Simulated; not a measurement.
# CHO3: results and run times by method

CHO3 (SMILES O=C=O.[OH-]) has 5 atoms, and is taken here with a charge of −1 and with spin multiplicity 1. A run at the CCSD(T)/def2-TZVPPD level (174 basis functions) finished in 19 s, on 2 threads of an Arm Neoverse V1. Every run below took under a minute.

Neighbour distances: C–O 1.23 to 1.25 Å, O–H 0.96 Å. No bond of normal length joins HO and CO2, which come within 1.78 Å. Single points, computed with an electronic-structure code. Settings: def2-TZVPPD (174 functions). Each run used 2 threads of an Arm Neoverse V1.
- PBE-D4: 1.3 s; energy −264.29691 hartree
- r²SCAN-D4: 2.8 s; energy −264.43108 hartree
- B3LYP-D4: 2.2 s; energy −264.56468 hartree
- PBE0-D4: 1.9 s; energy −264.27212 hartree, HOMO–LUMO gap 6.27 eV
- ωB97M-V: 6.0 s; energy −264.48459 hartree
- CCSD(T) (4 frozen orbitals): 19 s; energy −264.09363 hartree, correlation energy −0.92466 hartree

At the same numerical settings on the same kind of machine, r²SCAN-D4 took about 2.1 times as long as PBE-D4, ωB97M-V about 4.6 times and CCSD(T) about 14 times.

The CCSD(T) run was launched with `dft run in.yaml --threads 2 --pin off --events-out ev --progress --plain --max-ram 5222MiB`.

Each time is the wall time of a single run on a shared host, where other jobs can slow it. The program was a development build of December 2026, and later builds may differ in speed. Unless noted, its times include a search for a lower state from other starts. Results belong to these settings; their convergence is not shown here.
